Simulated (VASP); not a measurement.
# C (C2/m) in VASP: elastic constants with LDA

Aim: the elastic constants of C with LDA.

All numbers are computed with VASP 6.6.1; they aren't measurements. Logs are shortened: lines on timing, memory, paths and dates and some standing lists are left out, and cuts for length are marked.

## Step 1: Starting point

It takes space group C2/m (No. 12, monoclinic). The conventional cell has a = 4.255 Å, b = 2.457 Å, c = 3.765 Å, α = 90.00°, β = 111.49°, γ = 90.00°. Around C (site symmetry m) lie 3 C at 1.42 Å.

This is a stacking variant of graphite.

## Step 2: Elastic constants, LDA

Contents of INCAR:

```
  PREC = Accurate
  ENCUT = 600
  EDIFF = 1E-8
  ISMEAR = 0
  SIGMA = 0.01
  LREAL = False
  LASPH = True
  NELM = 80
  ALGO = Normal
  ISIF = 3
  LWAVE = False
  LCHARG = True
  IBRION = 6
  NFREE = 2
  POTIM = 0.015
  NSW = 1
```

Contents of KPOINTS:

```
regular mesh
0
Gamma
  10 10 6
```

Contents of POSCAR:

```
C
1.0
    2.1273203072     -1.2282824400      0.0000000000
    2.1273203072      1.2282824400      0.0000000000
   -1.3790696309      0.0000000000      3.5028300786
C
2
Direct
    0.1666444700      0.1666444700      0.9999069600
    0.8333555300      0.8333555300      0.0000930400
```

Potentials or basis: VASP PAW LDA potentials, release 64 (C).

Launch:

```
> cat potpaw_LDA.64/C/POTCAR > POTCAR
> mpirun -np 1 vasp_std > vasp.out
```

OUTCAR:

```text
PREC = Accurate
   ENCUT = 600
   EDIFF = 1E-8
   ISMEAR = 0
   LREAL = False
   LASPH = True
   NELM = 80
   ISIF = 3
   IBRION = 6
   NFREE = 2
   POTIM = 0.015
   NSW = 1

 ion  position               nearest neighbor table
   1  0.167  0.167  1.000-   2 1.42   2 1.42   2 1.42
   2  0.833  0.833  0.000-   1 1.42   1 1.42   1 1.42

  LATTYP: Found a base centered monoclinic cell.
 ALAT       =     4.2546406144
 B/A-ratio  =     0.5773848141
 C/A-ratio  =     0.8848045598
 COS(beta)  =    -0.3663329314

  Lattice vectors:

 A1 = (   2.1273203072,  -1.2282824400,   0.0000000000)
 A2 = (   2.1273203072,   1.2282824400,   0.0000000000)
 A3 = (  -1.3790696309,   0.0000000000,   3.5028300786)

Analysis of symmetry for initial positions (statically):
=====================================================================
 Subroutine PRICEL returns:
 Original cell was already a primitive cell.

 Routine SETGRP: Setting up the symmetry group for a
 base centered monoclinic supercell.

 Subroutine GETGRP returns: Found  4 space group operations
 (whereof  4 operations were pure point group operations)
 out of a pool of  4 trial point group operations.

The static configuration has the point symmetry C_2h.

Analysis of symmetry for dynamics (positions and initial velocities):
=====================================================================
 Subroutine PRICEL returns:
 Original cell was already a primitive cell.

 Routine SETGRP: Setting up the symmetry group for a
 base centered monoclinic supercell.

 Subroutine GETGRP returns: Found  4 space group operations
 (whereof  4 operations were pure point group operations)
 out of a pool of  4 trial point group operations.

The dynamic configuration has the point symmetry C_2h.

 Subroutine INISYM returns: Found  4 space group operations
 (whereof  4 operations are pure point group operations),
 and found     1 'primitive' translations

----------------------------------------------------------------------------------------

                                     Primitive cell

  volume of cell :      18.3054

  direct lattice vectors                    reciprocal lattice vectors
     2.127320307 -1.228282440  0.000000000     0.235037478 -0.407072497  0.092534619
     2.127320307  1.228282440  0.000000000     0.235037478  0.407072497  0.092534619
    -1.379069631  0.000000000  3.502830079     0.000000000  0.000000000  0.285483446

  length of vectors
     2.456454649  2.456454649  3.764525416     0.479075453  0.479075453  0.285483446

  position of ions in fractional coordinates (direct lattice)
     0.166644470  0.166644470  0.999906960
     0.833355530  0.833355530  0.000093040

  ion indices of the primitive-cell ions
   primitive index   ion index
                 1           1
                 2           2

----------------------------------------------------------------------------------------

 KPOINTS: regular mesh

Automatic generation of k-mesh.
 Grid dimensions read from file:
 generate k-points for:   10   10    6

 Generating k-lattice:

  Cartesian coordinates                     Fractional coordinates (reciprocal lattice)
     0.023503748 -0.040707250  0.009253462     0.100000000  0.000000000  0.000000000
[... 114 lines left out ...]
  Direction    XX          YY          ZZ          XY          YZ          ZX
  --------------------------------------------------------------------------------------
  -------------------------------------------------------------------------------------
  Total       -0.5779088     -0.5857039     -0.1445761      0.0000000      0.0000000     -0.0035048
  in kB      -50.5812666    -51.2635255    -12.6539733      0.0000000      0.0000000     -0.3067604
  external PRESSURE =     -38.1662552 kB  Pullay stress =       0.0000000 kB
[... 89 lines left out ...]
  FREE ENERGIE OF THE ION-ELECTRON SYSTEM (eV)
  ---------------------------------------------------
  free  energy   TOTEN  =       -20.2234914986 eV

  energy  without entropy=      -20.2234914986  energy(sigma->0) =      -20.22349150

[... ionic steps 4 to 16 ...]

--------------------------------------- Ionic step       17  -------------------------------------------

 number of electron       8.0000000 magnetization

------------------------ aborting loop because EDIFF is reached ----------------------------------------
[... 67 lines left out ...]
--------------------------------------- Ionic step       19  -------------------------------------------

 number of electron       8.0000000 magnetization

 Free energy of the ion-electron system (eV)
  ---------------------------------------------------
  ext. energy  EPLUGINS =         0.00000000
  ---------------------------------------------------
  free energy    TOTEN  =       -20.22657265 eV

  energy without entropy =      -20.22657265  energy(sigma->0) =      -20.22657265

 E-fermi :   3.7901     XC(G=0): -10.4933

 val. band max:        3.6518999271   @ k =  -0.3000   0.3000   0.0000
 cond. band min:       4.9838600264   @ k =  -0.3000   0.4000   0.3333
 fundamental gap:      1.3319600993
 Fermi energy:         3.7900762482

 k-point     1 :       0.0000    0.0000    0.0000
  band No.  band energies     occupation
      1     -15.2419      2.00000
      2      -2.5980      2.00000
      3       1.2357      2.00000
      4       1.2394      2.00000
      5       7.7300      0.00000
      6      12.6116      0.00000
      7      12.6140      0.00000
      8      15.6469      0.00000
[... 243 lines left out ...]
 k-point    24 :       0.4000    0.3000    0.0000
  band No.  band energies     occupation
      1     -12.1262      2.00000
      2      -5.5862      2.00000
      3      -2.3882      2.00000
      4       0.1092      2.00000
      5       8.2998      0.00000
      6      12.8006      0.00000
      7      13.3740      0.00000
      8      19.3175      0.00000

 [... further k-points ...]
[... 5 lines left out ...]
  --------------------------------------------------------------------------------------
  -------------------------------------------------------------------------------------
  Total       -0.5776998     -0.5854692     -0.1505063      0.0000000      0.0000000     -0.0035371
  in kB      -50.5629774    -51.2429847    -13.1730083      0.0000000      0.0000000     -0.3095792
  external PRESSURE =     -38.3263235 kB  Pullay stress =       0.0000000 kB
[... 17 lines left out ...]
  FREE ENERGIE OF THE ION-ELECTRON SYSTEM (eV)
  ---------------------------------------------------
  free  energy   TOTEN  =       -20.2265726464 eV

  energy  without entropy=      -20.2265726464  energy(sigma->0) =      -20.22657265

 INTERNAL STRAIN TENSORS FROM STRAINED CELLS
 ============================================

 INTERNAL STRAIN TENSOR FOR ION    1 for displacements in x,y,z  (eV/Angst):
          X           Y           Z          XY          YZ          ZX
  --------------------------------------------------------------------------------
  x   -12.71302    12.68095    -0.00787     0.00067     0.00085     0.07611
  y     0.00000     0.00000     0.00000    12.61814     0.07438     0.00000
  z    -0.03854    -0.03957     0.11390     0.00001    -0.00002     0.00449

 INTERNAL STRAIN TENSORS FROM DISPLACED ATOMS
 ============================================

 INTERNAL STRAIN TENSOR FOR ION    1 for displacements in x,y,z  (eV/Angst):
          X           Y           Z          XY          YZ          ZX
  --------------------------------------------------------------------------------
  x   -12.65633    12.62834    -0.00425     0.00000     0.00000     0.07534
  y     0.00000     0.00000     0.00000    12.63041     0.07716     0.00000
  z    -0.03794    -0.03978     0.11717     0.00000     0.00000     0.00238

 INTERNAL STRAIN TENSOR FOR ION    2 for displacements in x,y,z  (eV/Angst):
          X           Y           Z          XY          YZ          ZX
  --------------------------------------------------------------------------------
  x    12.65633   -12.62834     0.00425     0.00000     0.00000    -0.07534
  y     0.00000     0.00000     0.00000   -12.63041    -0.07716     0.00000
  z     0.03794     0.03978    -0.11717     0.00000     0.00000    -0.00238

 Eigenvectors and eigenvalues of the dynamical matrix
 ----------------------------------------------------

   1 f  =   47.348523 THz   297.499546 2PiTHz 1579.376733 cm-1   195.817670 meV
             X         Y         Z           dx          dy          dz
     -0.669929  0.000000  3.502504    -0.707107    0.000000    0.000022
      3.545500  0.000000  0.000326     0.707107   -0.000000   -0.000022
[... 11 lines left out ...]
   4 f  =    0.000001 THz     0.000005 2PiTHz    0.000025 cm-1     0.000003 meV
             X         Y         Z           dx          dy          dz
     -0.669929  0.000000  3.502504    -0.000002    0.507568   -0.492316
      3.545500  0.000000  0.000326    -0.000002    0.507568   -0.492316

   5 f/i=    0.000000 THz     0.000000 2PiTHz    0.000002 cm-1     0.000000 meV
             X         Y         Z           dx          dy          dz
     -0.669929  0.000000  3.502504     0.707107   -0.000136   -0.000144
      3.545500  0.000000  0.000326     0.707107   -0.000136   -0.000144

   6 f/i=    0.000000 THz     0.000002 2PiTHz    0.000011 cm-1     0.000001 meV
             X         Y         Z           dx          dy          dz
     -0.669929  0.000000  3.502504    -0.000198   -0.492316   -0.507568
      3.545500  0.000000  0.000326    -0.000198   -0.492316   -0.507568

--------------------------------------------------------------------------------------------------------

 ELASTIC MODULI CONTR FROM IONIC RELAXATION (kBar)
 Direction    XX          YY          ZZ          XY          YZ          ZX
 --------------------------------------------------------------------------------
 XX        -254.5058    253.9282     -0.0630      0.0000      0.0000      1.5155
 YY         253.9282   -253.3822      0.1086     -0.0000     -0.0000     -1.5112
 ZZ          -0.0630      0.1086     -0.0690      0.0000      0.0000     -0.0009
 XY           0.0000     -0.0000      0.0000   -253.4658     -1.5484     -0.0000
 YZ           0.0000     -0.0000      0.0000     -1.5484     -0.0095     -0.0000
 ZX           1.5155     -1.5112     -0.0009     -0.0000     -0.0000     -0.0090
 --------------------------------------------------------------------------------

 TOTAL ELASTIC MODULI (kBar)
 Direction    XX          YY          ZZ          XY          YZ          ZX
 --------------------------------------------------------------------------------
 XX       10169.8347   1823.2780    -26.6042      0.0000      0.0000    -11.9856
 YY        1823.2780  10169.2022    -30.1649     -0.0000     -0.0000     13.2827
 ZZ         -26.6042    -30.1649    135.3703      0.0000      0.0000     -3.5684
 XY           0.0000     -0.0000      0.0000   4169.4620     13.3022     -0.0000
 YZ           0.0000     -0.0000      0.0000     13.3022     60.5872     -0.0000
 ZX         -11.9856     13.2827     -3.5684     -0.0000     -0.0000     25.9709
 --------------------------------------------------------------------------------
```

Run time: 3.2 min. Hardware: 1 thread of Intel Xeon Platinum 8559C (Emerald Rapids), shared host; peak memory 0.2 GiB.

What came out:

```
Voigt bulk modulus            : 263 GPa
Highest phonon frequency at Γ : 1579 cm⁻¹
```

Phonon frequencies in cm⁻¹ (negative: imaginary):
| q point | frequencies |
| --- | --- |
| (0.000, 0.000, 0.000) | 0 0 0 888 1579 1579 |

Elastic tensor in Voigt notation (GPa, in the Cartesian axes of the cell as first typed):
```
1012  177   -6    0   -1    0
 177 1012   -6    0    1    0
  -6   -6   12    0    0    0
   0    0    0    6    0    1
  -1    1    0    0    3    0
   0    0    0    1    0  417
```

Clamped-ion elastic tensor (GPa):
```
1037  152   -6    0   -1    0
 152 1037   -6    0    1    0
  -6   -6   12    0    0    0
   0    0    0    6    0    1
  -1    1    0    0    3    0
   0    0    0    1    0  442
```

Pressure term: the pressures along x, y and z are −5.1, −5.1 and −1.3 GPa, from OUTCAR's first "in kB" line. VASP's IBRION = 6 tables leave the pressure out of the nine constants of the upper-left block (C11, C12, …, C33). This is a convention, and it matters only for a stressed cell: the moduli and the test of stability need the slopes of stress against strain, which include it. So each of those nine had the mean of the pressures along its two axes added, and the others, such as C44, are unchanged. For a stress that isn't hydrostatic this is approximate, and the constants may still be off by about 3.9 GPa. That makes C11 1012 GPa in place of 1017, and the Voigt bulk modulus 263 GPa in place of 267. The table in the OUTCAR excerpt is as VASP printed it.

Caveat: the cell is under stress, which shifts elastic constants.
